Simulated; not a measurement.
# Timings for TaGe: PBE, RPA@PBE and more

TaGe has 2 atoms, and is taken here as neutral and with spin multiplicity 2. A run at the RPA@PBE/def2-TZVPP level (104 basis functions) needed 45 s, on one NVIDIA H100 GPU and 2 threads of an AMD EPYC 7R13 (Zen 3). Every run below took under ten minutes.

Neighbour distances: Ta–Ge 2.42 Å. Single points, run with an electronic-structure code. Settings: core potential.

| Method | Basis | Energy (hartree) | Correlation energy (hartree) | Wall time | Hardware | Notes |
| --- | --- | --- | --- | --- | --- | --- |
| LDA | def2-SVP (64 functions) | −2130.30934 | – | 22 s | 1 thread, Arm Neoverse V1 | unrestricted |
| PBE | def2-SVP (64 functions) | −2133.30380 | – | 87 s | 1 thread, Arm Neoverse V1 | unrestricted |
| r²SCAN | def2-SVP (64 functions) | −2133.60283 | – | 5.2 min | 1 thread, Arm Neoverse V1 | unrestricted |
| HF | def2-SVP (64 functions) | −2131.37273 | – | 23 s | 1 thread, Arm Neoverse V1 | unrestricted |
| B3LYP | def2-SVP (64 functions) | −2133.64627 | – | 91 s | 1 thread, Arm Neoverse V1 | unrestricted |
| PBE0 | def2-SVP (64 functions) | −2133.30045 | – | 68 s | 1 thread, Arm Neoverse V1 | unrestricted |
| ωB97M-V | def2-SVP (64 functions) | −2133.36268 | – | 5.3 min | 1 thread, Arm Neoverse V1 | unrestricted |
| B2PLYP | def2-SVP (64 functions) | −2132.96218 | – | 2.5 min | 1 thread, Arm Neoverse V1 | 18 frozen orbitals; unrestricted |
| MP2 | def2-SVP (64 functions) | −2131.48695 | −0.19559 | 20 s | 1 thread, Arm Neoverse V1 | 18 frozen orbitals; restricted open-shell |
| RPA@PBE | def2-SVP (64 functions) | −2131.62424 | −0.35162 | 1.9 min | 1 thread, Arm Neoverse V1 | 18 frozen orbitals; unrestricted |
| RPA@PBE | def2-TZVPP (104 functions) | −2131.95886 | −0.41789 | 45 s | 1 × NVIDIA H100 + 2 threads, AMD EPYC 7R13 (Zen 3) | 18 frozen orbitals; unrestricted |

No ratio to PBE/def2-SVP is drawn for the higher levels, because of different hardware or settings or searches for a lower state. ⟨S²⟩ of the unrestricted determinant reaches 3.12, against 0.75 for a pure spin state.

The RPA@PBE/def2-TZVPP run was launched with `dft run in.yaml --threads 2 --pin off --events-out ev --progress --plain --max-ram 24576MiB --backend cuda --devices 0, --max-vram 18GiB`.

Times are wall-clock times, each measured once on a shared host, where other jobs can slow it. Other jobs may have used the GPU too. The program was a development build of December 2026, and later builds may differ in speed. Unless noted, its times include a search for a lower state from other starts. The results hold for the settings shown, and need not be converged.
